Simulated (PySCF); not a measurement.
What LDA and B3LYP cost for CH2AlCl2

CH2AlCl2 (SMILES [CH2][Al]([Cl])[Cl]) has 6 atoms, and is taken here as neutral and with spin multiplicity 2. A run at the B3LYP-D3(BJ)/def2-TZVP level (154 basis functions) took 6.8 s in PySCF, on 1 thread of an Arm Neoverse V2. Every run below took under a minute.

Neighbour distances: Al–Cl 2.09 Å, Al–C 1.91 Å, C–H 1.10 Å. Single points, computed with PySCF 2.14.0 (with in-house routines). Settings: def2-TZVP (154 functions); unrestricted; density fitting. Each one ran with 1 thread of an Arm Neoverse V2.

Method         Energy (hartree)  Dipole (D)  Wall time
LDA            −1197.88901       2.13        6.3 s
BP86-D3(BJ)    −1202.39330       2.08        7.5 s
r²SCAN-D3(BJ)  −1202.17747       2.09        18 s
HF             −1200.12055       2.17        3.3 s
B3LYP-D3(BJ)   −1202.34465       2.09        6.8 s
B97-2          −1202.34260       2.13        7.3 s
PBE0-D3(BJ)    −1201.82033       2.13        7.4 s

With matching settings and hardware, PBE0-D3(BJ) took about 1.2 times as long as LDA. No ratio to LDA is drawn for r²SCAN-D3(BJ), since the runs differ in settings.

Each time is the wall time of a single run on a shared host, where other jobs can slow it. The results hold for the settings shown, and need not be converged.
